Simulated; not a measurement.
# AlGeH3O2: results and run times by method

AlGeH3O2 (SMILES [OH][GeH]1[O][AlH]1) has 7 atoms, and is taken here as neutral and with spin multiplicity 1. A run at the CCSD(T)/def2-TZVPP level (194 basis functions) needed 1.8 min, on 2 threads of an Arm Neoverse V2. Every run below took under five minutes.

Neighbour distances include: Al–Ge 2.34 Å, Ge–O 1.78 to 1.87 Å, Al–O 1.70 Å, Ge–H 1.54 Å. Single points, computed with an electronic-structure code. Each run used 2 threads of an Arm Neoverse V2.

| Method | Basis | Energy (hartree) | Correlation energy (hartree) | HOMO–LUMO gap (eV) | Dipole (D) | Wall time | Notes |
| --- | --- | --- | --- | --- | --- | --- | --- |
| LDA | def2-TZVPP (194 functions) | −2466.52144 | – | 2.93 | – | 1.5 s |  |
| BLYP-D4 | def2-TZVPP (194 functions) | −2471.86115 | – | 3.01 | – | 2.4 s |  |
| B97M-V | def2-TZVPP (194 functions) | −2471.31824 | – | 3.39 | – | 10 s |  |
| r²SCAN-D4 | def2-TZVPP (194 functions) | −2471.70310 | – | 3.46 | 2.99 | 7.0 s | also forces |
| BHLYP-D4 | def2-TZVPP (194 functions) | −2471.71698 | – | 6.55 | – | 4.3 s |  |
| HSE06-D4 | def2-TZVPP (194 functions) | −2471.26058 | – | 4.05 | – | 4.2 s |  |
| PBE0-D4 | def2-TZVPP (194 functions) | −2471.27269 | – | 4.81 | – | 3.8 s |  |
| PBE-QIDH | def2-TZVPP (194 functions) | −2470.83287 | – | – | – | 7.5 s | 16 frozen orbitals |
| MP2 | def2-QZVPP (363 functions) | −2470.04439 | −1.11541 | – | – | 23 s | 16 frozen orbitals |
| RPA@PBE | def2-TZVPP (194 functions) | −2470.05409 | −1.25629 | – | – | 7.0 s | 16 frozen orbitals |
| CCSD(T) | def2-TZVPP (194 functions) | −2469.72047 | −0.84816 | – | – | 1.8 min | 16 frozen orbitals |

At the same numerical settings on the same kind of machine, PBE-QIDH/def2-TZVPP took about 5.0 times as long as LDA/def2-TZVPP, RPA@PBE/def2-TZVPP about 4.7 times and CCSD(T)/def2-TZVPP about 74 times. No ratio to LDA/def2-TZVPP is drawn for r²SCAN-D4/def2-TZVPP or MP2/def2-QZVPP, since the runs differ in settings.

The CCSD(T)/def2-TZVPP run was launched with `dft run in.yaml --threads 2 --pin off --events-out ev --progress --plain --max-ram 4352MiB`.

Each time is the wall time of a single run on a host shared with other jobs, which makes it rough. The times of the program are those of a development build of December 2026. Unless noted, its times include a search for a lower state from other starts. The results hold for the settings shown, and need not be converged.
